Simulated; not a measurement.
Timings for InSiNH8O3: HF and r²SCAN

InSiNH8O3 (SMILES [NH3+][InH-]([OH])[O][SiH2]O) has 14 atoms, and is taken here as neutral and with spin multiplicity 1. A run at the r²SCAN-D4/def2-SVP level (140 basis functions) finished in 4.5 s, on 2 threads of an Arm Neoverse V1.

Neighbour distances include: In–O 1.95 to 2.00 Å, In–N 2.27 Å, Si–O 1.58 to 1.67 Å, In–H 1.66 Å. Single points, computed with an electronic-structure code. Hardware for each run: 2 threads of an Arm Neoverse V1.

Method     Basis                     Energy (hartree)  HOMO–LUMO gap (eV)  Wall time  Notes
r²SCAN-D4  def2-SVP (140 functions)  −764.58290        6.04                4.5 s      no search from other starts; core potential
HF         STO-3G (64 functions)     −6248.49343       –                   0.87 s

No cost ratio is given, since the runs differ in settings.

The r²SCAN-D4/def2-SVP run was launched with:
    dft run input.yaml --threads 2 --pin off --max-ram 6090MiB --events-out events.jsonl --progress --plain --runs-dir runs

Times are wall-clock times, each measured once on a host shared with other jobs, which makes it rough. The program was a development build of December 2026, and later builds may differ in speed. Unless noted, its times include a search for a lower state from other starts. The results hold for the settings shown, and need not be converged.
